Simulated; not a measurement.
# C3H10GaN: results and run times by method

C3H10GaN (SMILES C[CH2][GaH][CH2]N) has 15 atoms, and is taken here as neutral and with spin multiplicity 1. A run at the r²SCAN-D4/def2-SVP level (138 basis functions) needed 9.4 s, on 2 threads of an Intel Xeon at 2.5 GHz (Skylake/Cascade Lake).

Neighbour distances include: Ga–C 2.07 to 2.10 Å, C–N 1.46 Å, C–C 1.53 Å, Ga–H 1.64 Å. Single points, run with an electronic-structure code. Each run used 2 threads of an Intel Xeon at 2.5 GHz (Skylake/Cascade Lake).

| Method | Basis | Energy (hartree) | HOMO–LUMO gap (eV) | Wall time | Notes |
| --- | --- | --- | --- | --- | --- |
| r²SCAN-D4 | def2-SVP (138 functions) | −2099.41324 | 2.94 | 9.4 s | no search from other starts |
| HF | STO-3G (48 functions) | −2072.60136 | – | 10 s |  |

No ratio is drawn from the two times, since the runs differ in settings.

The r²SCAN-D4/def2-SVP run was launched with `dft run input.yaml --threads 2 --pin off --max-ram 5220MiB --events-out events.jsonl --progress --plain --runs-dir runs`.

Times are wall-clock times, each measured once on a host shared with other jobs, which makes it rough. The program was a development build of December 2026, and later builds may differ in speed. Unless noted, its times include a search for a lower state from other starts. The results hold for the settings shown, and need not be converged.
